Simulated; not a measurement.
# The cost of calculations on PH3SeO2

PH3SeO2 (SMILES OP(O)[SeH]) has 7 atoms, and is taken here as neutral and with spin multiplicity 1. A run at the CCSD(T)/def2-TZVPP level (194 basis functions) needed 53 s, on 2 threads of an Intel Xeon Platinum 8581C (Emerald Rapids).

Neighbour distances: P–Se 2.31 Å, P–O 1.63 Å, Se–H 1.47 Å, O–H 0.96 Å. Single points, run with an electronic-structure code. Each one ran with 2 threads of an Intel Xeon Platinum 8581C (Emerald Rapids).

| Method | Basis | Energy (hartree) | Correlation energy (hartree) | HOMO–LUMO gap (eV) | Dipole (D) | Wall time | Notes |
| --- | --- | --- | --- | --- | --- | --- | --- |
| BLYP-D4 | def2-TZVPP (194 functions) | −2895.32691 | – | 4.64 | – | 1.4 s |  |
| revPBE-D4 | def2-TZVPP (194 functions) | −2895.00527 | – | 4.70 | – | 1.3 s |  |
| B97M-V | def2-TZVPP (194 functions) | −2894.72526 | – | 5.23 | – | 4.6 s |  |
| r²SCAN-D4 | def2-TZVPP (194 functions) | −2895.19391 | – | 5.18 | 0.72 | 2.8 s | also forces |
| HSE06-D4 | def2-TZVPP (194 functions) | −2894.72270 | – | 5.94 | – | 2.5 s |  |
| LC-ωPBE | def2-TZVPP (194 functions) | −2894.77701 | – | 11.41 | – | 1.9 s |  |
| PBE0-D4 | def2-TZVPP (194 functions) | −2894.73312 | – | 6.71 | – | 2.1 s |  |
| PBE-QIDH | def2-TZVPP (194 functions) | −2894.30338 | – | – | – | 3.8 s | 16 frozen orbitals |
| MP2 | def2-QZVPP (363 functions) | −2893.51843 | −1.26104 | – | – | 15 s | 16 frozen orbitals |
| RPA@PBE | def2-TZVPP (194 functions) | −2893.52503 | −1.39664 | – | – | 3.2 s | 16 frozen orbitals |
| CCSD(T) | def2-TZVPP (194 functions) | −2893.15144 | −0.95956 | – | – | 53 s | 16 frozen orbitals |

On like hardware and at like settings, PBE-QIDH/def2-TZVPP took about 2.8 times as long as BLYP-D4/def2-TZVPP, RPA@PBE/def2-TZVPP about 2.3 times and CCSD(T)/def2-TZVPP about 39 times. No ratio to BLYP-D4/def2-TZVPP is drawn for r²SCAN-D4/def2-TZVPP or MP2/def2-QZVPP, since the runs differ in settings.

The CCSD(T)/def2-TZVPP run was launched with `dft run in.yaml --threads 2 --pin off --events-out ev --progress --plain --max-ram 4352MiB`.

Each time is the wall time of a single run on a shared host, where other jobs can slow it. The program was a development build of December 2026, and later builds may differ in speed. Unless noted, its times include a search for a lower state from other starts. The results hold for the settings shown, and need not be converged.
